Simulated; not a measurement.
# Timings for HfSiH4O2Cl2: PBE and B3LYP

HfSiH4O2Cl2 has 10 atoms, and is taken here as neutral and with spin multiplicity 1. A geometry optimisation at the B3LYP/def2-SVP level (134 basis functions) finished in 54 s, on 4 threads of an Arm Neoverse V1. Every run below took under a minute.

Neighbour distances at the start include: Hf–Cl 2.52 Å, Hf–Si 3.33 Å, Hf–O 2.07 Å, Si–O 1.68 Å. Geometry optimisation, computed with an electronic-structure code. Settings: def2-SVP (134 functions); core potential. B3LYP took 54 s on 4 threads of an Arm Neoverse V1. Result: energy −1410.67536 hartree, dipole 3.18 D.

Neighbour distances at the start include: Hf–Cl 2.52 Å, Hf–Si 3.33 Å, Hf–O 2.07 Å, Si–O 1.68 Å. Geometry optimisation, computed with an electronic-structure code. Settings: def2-SVP (134 functions); core potential. PBE-D4 took 14 s on 4 threads of an AMD EPYC 9R45 (Zen 5). Result: energy −1409.94225 hartree, dipole 3.25 D.

The B3LYP run was launched with `dft run input.yaml --threads 4 --pin off --max-ram 5120MiB --backend cpu --events-out ev --progress --plain --runs-dir out`.

Times are wall-clock times, each measured once on a host shared with other jobs, which makes it rough. The program was a development build of December 2026, and later builds may differ in speed. Unless noted, its times include a search for a lower state from other starts. The results hold for the settings shown, and need not be converged.
